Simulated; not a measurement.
# What r²SCAN and HSE06 cost for Mg31O31

The system is a supercell of composition Mg31O31. A run at the HSE06 level (62 atoms, 1×1×1 shifted k mesh) needed 21 s, on one NVIDIA H100 GPU and 4 threads of an AMD EPYC 7R13 (Zen 3). Every run below took under a minute.

Cell: 62 atoms, edges of 8.429 Å, angles of 90°, 9.66 Å³ per atom. Single points with forces, populations and analysis of states, computed with an electronic-structure code. Settings: a 1×1×1 shifted k mesh; no spin polarisation; symmetry off. Each run used one NVIDIA H100 GPU and 4 threads of an AMD EPYC 7R13 (Zen 3).

| Method | Basis | Gap (eV) | Largest force (eV/Å) | Wall time |
| --- | --- | --- | --- | --- |
| r²SCAN | PAW, 500 eV | 3.41 | 0.114 | 11 s |
| HSE06 | PAW, 420 eV | 4.40 | 0.207 | 21 s |

No ratio is drawn from the two times, since the runs differ in settings.

The HSE06 run was launched with `dft run in.yaml --threads 4 --pin off --max-ram 61750MiB --runs-dir r --events-out ev --progress --plain --backend cuda --devices 0, --max-vram 37GiB`.

Times are wall-clock times, each measured once on a host shared with other jobs, which makes it rough. Other jobs may have used the GPU too. The times of the program are those of a development build of December 2026. Gaps lie between the cell's highest filled and lowest empty level on the k mesh. The 1×1×1 mesh is coarse, and a denser one would cost more. The results hold for the settings shown, and need not be converged.
